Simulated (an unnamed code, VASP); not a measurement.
# How long does r²SCAN take for Pb3Bi2?

The system is a crystal of composition Pb3Bi2. A run at the r²SCAN level (5 atoms, 8×8×4 k mesh) took 41 s in the unnamed code, on 1 thread of an Intel Xeon Platinum 8375C (Ice Lake).

Starting cell: 5 atoms, space group P4mm, edges of 4.973, 4.973 and 7.910 Å, angles of 90°, 39.13 Å³ per atom. Relaxation of cell and atoms, computed with VASP 6.6.1. Settings: plane waves to 500 eV with PAW (Bi_d, Pb_d); a 6×6×4 k mesh; no spin polarisation; PBE. Result: relaxed volume 39.34 Å³/atom, no gap.

Another cell: 5 atoms, space group P4mm, edges of 4.760, 4.760 and 7.981 Å, angles of 90°, 36.16 Å³ per atom. Single point with forces and stress, run with the unnamed code. Settings: plane waves to 500 eV with PAW; an 8×8×4 k mesh; no spin polarisation. r²SCAN took 41 s on 1 thread of an Intel Xeon Platinum 8375C (Ice Lake). Result: no gap, pressure −1.1 GPa, largest force 0.028 eV/Å.

The r²SCAN run was launched with `dft run input.yaml --threads 1 --pin off --max-ram 2560MiB --backend cpu --events-out ev --progress --plain --runs-dir out`.

Each time is the wall time of a single run on a shared host, where other jobs can slow it. The unnamed code was a development build of December 2026, and later builds may differ in speed. Results belong to these settings; their convergence is not shown here.
